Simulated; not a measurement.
# What r²SCAN and CCSD(T) cost for CBF2

CBF2 (SMILES F[B+][C]F) has 4 atoms, and is taken here with a charge of +1 and with spin multiplicity 1. A run at the CCSD(T)/def2-TZVPP level (124 basis functions) needed 11 s, on 1 thread of an Intel Xeon 6975P-C (Granite Rapids). Every run below took under a minute.

Neighbour distances: C–F 1.24 Å, B–F 1.24 Å, B–C 1.64 Å. Single points, computed with an electronic-structure code. Each one ran with 1 thread of an Intel Xeon 6975P-C (Granite Rapids).
- PBE0 (def2-TZVPD, 154 functions; also forces): 3.3 s; energy −262.01883 hartree, HOMO–LUMO gap 3.37 eV
- CCSD(T) (def2-TZVPP, 124 functions; 4 frozen orbitals): 11 s; energy −261.84967 hartree, correlation energy −0.73495 hartree

No cost ratio is given, since the runs differ in settings.

Another geometry was used too. Neighbour distances: C–F 1.24 Å, B–F 1.24 Å, B–C 1.40 Å. Single point, run with an electronic-structure code. Settings: def2-SVP (56 functions); no search from other starts. r²SCAN-D4 took 2.9 s on 1 thread of an Intel Xeon 6975P-C (Granite Rapids). Result: energy −261.83202 hartree, HOMO–LUMO gap 0.01 eV.

The CCSD(T)/def2-TZVPP run was launched with `dft run input.yaml --threads 1 --pin off --max-ram 2610MiB --events-out events.jsonl --progress --plain --runs-dir runs`.

Times are wall-clock times, each measured once on a host shared with other jobs, which makes it rough. The times of the program are those of a development build of December 2026. Unless noted, its times include a search for a lower state from other starts. Results belong to these settings; their convergence is not shown here.
